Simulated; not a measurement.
How long does CCSD(T) take for C2HFSi?

C2HFSi has 5 atoms, and is taken here as neutral and with spin multiplicity 1. A run at the CCSD(T)/def2-SVP level (65 basis functions) took 1.4 s, on 1 thread of an Arm Neoverse V2. Every run below took under ten seconds.

Neighbour distances: Si–F 1.60 Å, Si–C 1.68 Å, C–C 1.28 Å, Si–H 1.47 Å. Single points, computed with an electronic-structure code. Settings: def2-SVP (65 functions). Each run used 1 thread of an Arm Neoverse V2.

Method   Energy (hartree)  Correlation energy (hartree)  Wall time  Notes
PBE      −465.45619        –                             0.84 s
SVWN5    −463.29769        –                             0.50 s
r²SCAN   −465.68033        –                             1.8 s
HF       −464.34512        –                             0.30 s
B3LYP    −465.81799        –                             1.1 s
PBE0-D4  −465.48343        –                             1.1 s
ωB97M-V  −465.72921        –                             5.1 s
B2PLYP   −465.52085        –                             1.7 s      8 frozen orbitals
MP2      −464.84593        −0.50081                      0.40 s     8 frozen orbitals
RPA@PBE  −465.10101        −0.79860                      1.8 s      8 frozen orbitals
CCSD(T)  −464.88876        −0.54363                      1.4 s      8 frozen orbitals

On like hardware and at like settings, ωB97M-V took about 2.8 times as long as r²SCAN, B2PLYP about as long and RPA@PBE about as long. No ratio to r²SCAN is drawn for MP2 or CCSD(T), because of different settings or a very short run. MP2 gives 92 % of the correlation energy of CCSD(T).

The CCSD(T) run was launched with:
    dft run input.yaml --threads 1 --pin off --max-ram 3480MiB --events-out events.jsonl --progress --plain --runs-dir runs

Times are wall-clock times, each measured once on a host shared with other jobs, which makes it rough. The program was a development build of December 2026, and later builds may differ in speed. Unless noted, its times include a search for a lower state from other starts. The results hold for the settings shown, and need not be converged.
